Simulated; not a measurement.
# What PBE and r²SCAN cost for Rb2HfS3

The system is a crystal of composition Rb2HfS3. A run at the r²SCAN level (12 atoms, 4×4×4 k mesh) finished in 40 s, on 1 thread of an Intel Xeon 6975P-C (Granite Rapids). Every run below took under a minute.

Cell: 12 atoms, space group Cmcm, edges of 7.668, 7.668 and 6.860 Å, angles of 90°, 90° and 70.2°, 31.63 Å³ per atom. Single points, computed with an electronic-structure code. Settings: a 4×4×4 k mesh; no spin polarisation. Each one ran with 1 thread of an Intel Xeon 6975P-C (Granite Rapids).

| Method | Basis | Gap (eV) | Pressure (GPa) | Largest force (eV/Å) | Wall time | Notes |
| --- | --- | --- | --- | --- | --- | --- |
| PBE | PAW, 420 eV | 1.97 | – | – | 36 s | started from an earlier run; also analysis of states |
| r²SCAN | PAW, 500 eV | 2.32 | −0.8 | 0.157 | 40 s | also forces and stress |

No cost ratio is given, since the runs differ in settings.

The r²SCAN run was launched with `dft run input.yaml --threads 1 --pin off --max-ram 2560MiB --backend cpu --events-out ev --progress --plain --runs-dir out`.

Times are wall-clock times, each measured once on a host shared with other jobs, which makes it rough. The program was a development build of December 2026, and later builds may differ in speed. Gaps are read on the k mesh, which can miss the band edges. Results belong to these settings; their convergence is not shown here.
